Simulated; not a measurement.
# The cost of calculations on C5H4BNO

C5H4BNO (SMILES N#CC1=C(O)BC=C1) has 12 atoms, and is taken here as neutral and with spin multiplicity 1. A run at the r²SCAN-D4/def2-SVP level (132 basis functions) finished in 11 s, on 2 threads of an Intel Xeon at 2.5 GHz (Skylake/Cascade Lake). Every run below took under a minute.

Neighbour distances include: C–O 1.34 Å, C–N 1.15 Å, C–C 1.34 to 1.48 Å, B–C 1.55 to 1.61 Å. Single points, computed with an electronic-structure code. Hardware for each run: 2 threads of an Intel Xeon at 2.5 GHz (Skylake/Cascade Lake).
- r²SCAN-D4 (def2-SVP, 132 functions; no search from other starts): 11 s; energy −347.22940 hartree, HOMO–LUMO gap 1.46 eV
- HF (STO-3G, 44 functions): 2.0 s; energy −341.21443 hartree

No ratio is drawn from the two times, since the runs differ in settings.

The r²SCAN-D4/def2-SVP run was launched with `dft run input.yaml --threads 2 --pin off --max-ram 5220MiB --events-out events.jsonl --progress --plain --runs-dir runs`.

Times are wall-clock times, each measured once on a host shared with other jobs, which makes it rough. The times of the program are those of a development build of December 2026. Unless noted, its times include a search for a lower state from other starts. Results belong to these settings; their convergence is not shown here.
